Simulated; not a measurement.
# The cost of calculations on AlNH3TeF

AlNH3TeF (SMILES [NH2][Al]([F])[TeH]) has 7 atoms, and is taken here as neutral and with spin multiplicity 1. A run at the CCSD(T)/def2-TZVPP level (196 basis functions) finished in 2.4 min, on 2 threads of an Arm Neoverse V1. Every run below took under five minutes.

Neighbour distances include: Al–Te 2.52 Å, Al–F 1.65 Å, Al–N 1.75 Å, Te–H 1.66 Å. Single points, computed with an electronic-structure code. Settings: core potential. Each one ran with 2 threads of an Arm Neoverse V1.

| Method | Basis | Energy (hartree) | Correlation energy (hartree) | HOMO–LUMO gap (eV) | Dipole (D) | Wall time | Notes |
| --- | --- | --- | --- | --- | --- | --- | --- |
| LDA | def2-TZVPP (196 functions) | −664.55498 | – | 4.12 | – | 1.4 s |  |
| BLYP-D4 | def2-TZVPP (196 functions) | −667.02699 | – | 4.08 | – | 2.5 s |  |
| B97M-V | def2-TZVPP (196 functions) | −666.97414 | – | 4.59 | – | 12 s |  |
| r²SCAN-D4 | def2-TZVPP (196 functions) | −667.10048 | – | 4.70 | 1.95 | 6.5 s | also forces |
| BHLYP-D4 | def2-TZVPP (196 functions) | −666.97668 | – | 7.70 | – | 4.1 s |  |
| HSE06-D4 | def2-TZVPP (196 functions) | −666.81614 | – | 5.26 | – | 4.1 s |  |
| PBE0-D4 | def2-TZVPP (196 functions) | −666.83108 | – | 6.03 | – | 3.6 s |  |
| PBE-QIDH | def2-TZVPP (196 functions) | −666.56035 | – | – | – | 7.5 s | 11 frozen orbitals |
| MP2 | def2-QZVPP (356 functions) | −666.02644 | −1.21177 | – | – | 21 s | 11 frozen orbitals |
| RPA@PBE | def2-TZVPP (196 functions) | −666.18531 | −1.43623 | – | – | 7.5 s | 11 frozen orbitals |
| CCSD(T) | def2-TZVPP (196 functions) | −665.82288 | −1.02507 | – | – | 2.4 min | 11 frozen orbitals |

On like hardware and at like settings, PBE-QIDH/def2-TZVPP took about 5.2 times as long as LDA/def2-TZVPP, RPA@PBE/def2-TZVPP about 5.2 times and CCSD(T)/def2-TZVPP about 99 times. No ratio to LDA/def2-TZVPP is drawn for r²SCAN-D4/def2-TZVPP or MP2/def2-QZVPP, since the runs differ in settings.

The CCSD(T)/def2-TZVPP run was launched with `dft run in.yaml --threads 2 --pin off --events-out ev --progress --plain --max-ram 4352MiB`.

Times are wall-clock times, each measured once on a shared host, where other jobs can slow it. The program was a development build of December 2026, and later builds may differ in speed. Unless noted, its times include a search for a lower state from other starts. The results hold for the settings shown, and need not be converged.
